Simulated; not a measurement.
# C4H9O at 2 levels of theory: results, times and hardware

C4H9O (SMILES CC[CH+]OC) has 14 atoms, and is taken here with a charge of +1 and with spin multiplicity 1. A run at the r²SCAN-D4/def2-SVP level (115 basis functions) took 4.5 s, on 2 threads of an AMD EPYC (Zen 3). Every run below took under ten seconds.

Neighbour distances: C–O 1.25 to 1.42 Å, C–C 1.46 to 1.53 Å, C–H 1.09 to 1.10 Å. Single points, computed with an electronic-structure code. Each run used 2 threads of an AMD EPYC (Zen 3).
- r²SCAN-D4 (def2-SVP, 115 functions; no search from other starts): 4.5 s; energy −232.45405 hartree
- HF (STO-3G, 34 functions): 0.82 s; energy −228.49656 hartree

No ratio is drawn from the two times, since the runs differ in settings.

The r²SCAN-D4/def2-SVP run was launched with `dft run input.yaml --threads 2 --pin off --max-ram 4350MiB --events-out events.jsonl --progress --plain --runs-dir runs`.

Times are wall-clock times, each measured once on a shared host, where other jobs can slow it. The program was a development build of December 2026, and later builds may differ in speed. Unless noted, its times include a search for a lower state from other starts. Results belong to these settings; their convergence is not shown here.
